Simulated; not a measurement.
# Ge5S5: results and run times by method

Ge5S5 has 10 atoms, and is taken here with a charge of −1 and with spin multiplicity 2. A run at the PBE0-D4/def2-SVP level (250 basis functions) needed 49 s, on 4 threads of an Arm Neoverse V1, building on an earlier run.

Neighbour distances: Ge–Ge 2.58 to 2.69 Å, Ge–S 2.21 to 2.49 Å. Single points, computed with an electronic-structure code. Settings: unrestricted; no search from other starts. Each run used 4 threads of an Arm Neoverse V1.

| Method | Basis | Energy (hartree) | Wall time | Notes |
| --- | --- | --- | --- | --- |
| PBE-D4 | def2-SVP (250 functions) | −12372.11559 | 15 s | started from an earlier run |
| r²SCAN-D4 | def2-SVP (250 functions) | −12374.34126 | 48 s | started from an earlier run; also forces |
| HF | STO-3G (135 functions) | −12224.81022 | 14 s |  |
| PBE0-D4 | def2-SVP (250 functions) | −12372.51125 | 49 s | started from an earlier run |

No ratio to PBE-D4/def2-SVP is drawn for r²SCAN-D4/def2-SVP or PBE0-D4/def2-SVP, because of different settings or a start from an earlier run.

The PBE0-D4/def2-SVP run was launched with `dft run in.yaml --threads 4 --pin off --events-out ev --progress --plain --max-ram 6963MiB`.

Times are wall-clock times, each measured once on a shared host, where other jobs can slow it. The program was a development build of December 2026, and later builds may differ in speed. Results belong to these settings; their convergence is not shown here.
